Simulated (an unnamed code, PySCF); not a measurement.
# What CCSD(T) cost for C4H4ClFO

C4H4ClFO (SMILES CC=C(F)C(=O)Cl) has 11 atoms, and is taken here as neutral and with spin multiplicity 1. A run at the CCSD(T)/def2-SVP level (122 basis functions) finished in 23 s in the unnamed code, on 2 threads of an Intel Xeon at 2.7 GHz.

Neighbour distances include: C–Cl 1.76 Å, C–F 1.35 Å, C–O 1.19 Å, C–C 1.34 to 1.48 Å. TDDFT calculations with polarisability, computed with PySCF 2.14.0 (with in-house routines). Settings: density fitting. Each run used 1 thread of an Arm Neoverse V1.

| Method | Basis | Lowest singlet excitation (eV) | HOMO–LUMO gap (eV) | Notes |
| --- | --- | --- | --- | --- |
| B97-D | 6-31G (75 functions) | 4.18 | 3.83 | 1 singlet and 2 triplets |
| B3LYP | def2-SVPD (185 functions) | 4.40 | 5.39 | 8 singlets and 3 triplets |
| PBE0 | def2-SVPD (185 functions) | 4.48 | 5.81 | 6 singlets and 2 triplets |

No ratio to B97-D/6-31G is drawn for B3LYP/def2-SVPD or PBE0/def2-SVPD, since the runs differ in settings.

Another geometry was used too. Neighbour distances include: C–Cl 1.77 Å, C–F 1.33 Å, C–O 1.19 Å, C–C 1.34 to 1.48 Å. Single points, computed with the unnamed code. Each one ran with 2 threads of an Intel Xeon at 2.7 GHz.

| Method | Basis | Energy (hartree) | Correlation energy (hartree) | Wall time | Notes |
| --- | --- | --- | --- | --- | --- |
| MP2 | def2-TZVPP (284 functions) | −789.02785 | −1.30506 | 12 s | 11 frozen orbitals |
| CCSD(T) | def2-SVP (122 functions) | −788.28174 | −1.10594 | 23 s | 11 frozen orbitals |

No ratio is drawn from the two times, since the runs differ in settings.

Neighbour distances include: C–Cl 1.76 Å, C–F 1.35 Å, C–O 1.19 Å, C–C 1.34 to 1.48 Å. Single point, computed with the unnamed code. Settings: def2-SVP (122 functions); no search from other starts. r²SCAN-D4 took 2.1 s on 2 threads of an Intel Xeon at 2.7 GHz. Result: energy −789.49399 hartree.

The CCSD(T)/def2-SVP run was launched with `dft run input.yaml --threads 2 --pin off --max-ram 4350MiB --events-out events.jsonl --progress --plain --runs-dir runs`.

Each time is the wall time of a single run on a host shared with other jobs, which makes it rough. The times of the unnamed code are those of a development build of December 2026. Unless noted, its times include a search for a lower state from other starts. Results belong to these settings; their convergence is not shown here.
